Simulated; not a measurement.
# Timings for C4H7NOSe: HF and r²SCAN

C4H7NOSe (SMILES C[Se]C=CNC=O) has 14 atoms, and is taken here as neutral and with spin multiplicity 1. A run at the r²SCAN-D4/def2-SVP level (151 basis functions) needed 2.0 s, on 4 threads of an Arm Neoverse V2.

Neighbour distances include: C–Se 1.91 to 1.95 Å, C–O 1.20 Å, C–N 1.36 to 1.38 Å, C–C 1.33 Å. Single points, run with an electronic-structure code. Each run used 4 threads of an Arm Neoverse V2.

| Method | Basis | Energy (hartree) | Wall time | Notes |
| --- | --- | --- | --- | --- |
| r²SCAN-D4 | def2-SVP (151 functions) | −2687.48308 | 2.0 s | no search from other starts |
| HF | STO-3G (55 functions) | −2654.77433 | 0.22 s |  |

No cost ratio is given, since the runs differ in settings.

The r²SCAN-D4/def2-SVP run was launched with `dft run input.yaml --threads 4 --pin off --max-ram 7830MiB --events-out events.jsonl --progress --plain --runs-dir runs`.

Each time is the wall time of a single run on a host shared with other jobs, which makes it rough. The times of the program are those of a development build of December 2026. Unless noted, its times include a search for a lower state from other starts. Results belong to these settings; their convergence is not shown here.
